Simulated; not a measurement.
The cost of calculations on SiNH3O

SiNH3O has 6 atoms, and is taken here with a charge of +1 and with spin multiplicity 2. A run at the CCSD(T)/def2-QZVPP level (274 basis functions) finished in 8.5 s, on one NVIDIA H100 GPU and 2 threads of an AMD EPYC 7R13 (Zen 3). Every run below took under a minute.

Neighbour distances: Si–O 1.66 Å, Si–N 1.72 Å, O–H 0.96 Å, N–H 1.01 Å. Single points, computed with an electronic-structure code. Settings: unrestricted.

Method     Basis                       Energy (hartree)  Correlation energy (hartree)  Wall time  Hardware                                            Notes
PBE-D4     def2-TZVPP (146 functions)  −420.76930        –                             3.7 s      2 threads, AMD EPYC 7R13 (Zen 3)
r²SCAN-D4  def2-TZVPP (146 functions)  −420.96772        –                             6.5 s      2 threads, AMD EPYC 7R13 (Zen 3)
B3LYP-D4   def2-TZVPP (146 functions)  −421.08329        –                             4.8 s      2 threads, AMD EPYC 7R13 (Zen 3)
PBE0-D4    def2-TZVPP (146 functions)  −420.79319        –                             4.4 s      2 threads, AMD EPYC 7R13 (Zen 3)
ωB97M-V    def2-TZVPP (146 functions)  −420.99510        –                             9.5 s      2 threads, AMD EPYC 7R13 (Zen 3)
B2PLYP     def2-TZVPP (146 functions)  −420.85009        –                             10 s       2 threads, AMD EPYC 7R13 (Zen 3)                    7 frozen orbitals
CCSD(T)    def2-TZVPP (146 functions)  −420.37668        −0.56213                      2.7 s      1 × NVIDIA H100 + 2 threads, AMD EPYC 7R13 (Zen 3)  7 frozen orbitals
CCSD(T)    def2-QZVPP (274 functions)  −420.42991        −0.60030                      8.5 s      1 × NVIDIA H100 + 2 threads, AMD EPYC 7R13 (Zen 3)  7 frozen orbitals

No ratio to PBE-D4/def2-TZVPP is drawn for the higher levels, because of different hardware or settings or searches for a lower state.

The CCSD(T)/def2-QZVPP run was launched with:
    dft run in.yaml --threads 2 --pin off --events-out ev --progress --plain --max-ram 20480MiB --backend cuda --devices 0, --max-vram 18GiB

Each time is the wall time of a single run on a shared host, where other jobs can slow it. Other jobs may have used the GPU too. The times of the program are those of a development build of December 2026. Unless noted, its times include a search for a lower state from other starts. The results hold for the settings shown, and need not be converged.
